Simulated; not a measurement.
# What PBEsol and r²SCAN cost for Cu2O

The system is a crystal of composition Cu2O. A relaxation of cell and atoms at the r²SCAN+rVV10 level (6 atoms, 8×8×4 k mesh) took 3.8 min, on 2 threads of an Intel Xeon at 2.5 GHz (Skylake/Cascade Lake). Every run below took under ten minutes.

Starting cell: 6 atoms, space group Cmcm, edges of 4.040, 4.040 and 5.800 Å, angles of 90°, 90° and 125.8°, 12.79 Å³ per atom. Relaxation of cell and atoms, run with an electronic-structure code. Settings: plane waves to 500 eV with PAW; an 8×8×4 k mesh; no spin polarisation. r²SCAN+rVV10 took 3.8 min on 2 threads of an Intel Xeon at 2.5 GHz (Skylake/Cascade Lake). Result: relaxed volume 12.77 Å³/atom, gap 0.71 eV.

Starting cell: 6 atoms, space group P1, edges of 4.099, 4.046 and 5.756 Å, angles of 89.8°, 89.3° and 125.6°, 12.93 Å³ per atom. Relaxation of cell and atoms, run with an electronic-structure code. Settings: plane waves to 420 eV with PAW; a 6×6×4 k mesh; no spin polarisation. PBEsol took 8.2 min on 2 threads of an Intel Xeon at 2.5 GHz (Skylake/Cascade Lake). Result: relaxed volume 12.40 Å³/atom, gap 0.52 eV.

The r²SCAN+rVV10 run was launched with `dft run input.yaml --threads 2 --pin off --max-ram 2211MiB --backend cpu --events-out ev --progress --plain --runs-dir out`.

Each time is the wall time of a single run on a shared host, where other jobs can slow it. The times of the program are those of a development build of December 2026. Gaps are read on the k mesh, which can miss the band edges. The results hold for the settings shown, and need not be converged.
